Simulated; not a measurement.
# What PBE and r²SCAN cost for CrHgBO2

The system is a crystal of composition CrHgBO2. A run at the r²SCAN level (10 atoms, 6×6×6 k mesh) needed 37 s, on 1 thread of an AMD EPYC 9R45 (Zen 5). Every run below took under five minutes.

Cell: 10 atoms, space group P6/mmm, edges of 4.873, 4.873 and 6.550 Å, angles of 90°, 90° and 120°, 13.47 Å³ per atom. Single points with forces, stress and populations, run with an electronic-structure code. Settings: a 6×6×6 k mesh; spin-polarised. Each run used 1 thread of an AMD EPYC 9R45 (Zen 5).
- PBE (plane waves to 420 eV with PAW; also bands on a path, DOS, Bader charges and fields on a grid): 88 s; no gap, pressure 0.0 GPa, largest force 0.000 eV/Å, net moment 7.65 μB
- r²SCAN (plane waves to 500 eV with PAW): 37 s; no gap, pressure −2.5 GPa, largest force 0.125 eV/Å, net moment 7.74 μB

No ratio is drawn from the two times, since the runs differ in settings.

The r²SCAN run was launched with `dft run input.yaml --threads 1 --pin off --max-ram 2560MiB --backend cpu --events-out ev --progress --plain --runs-dir out`.

Each time is the wall time of a single run on a shared host, where other jobs can slow it. The program was a development build of December 2026, and later builds may differ in speed. With spin, its times can include a search for a lower state. Some runs may not have reached the lowest state. The results hold for the settings shown, and need not be converged.
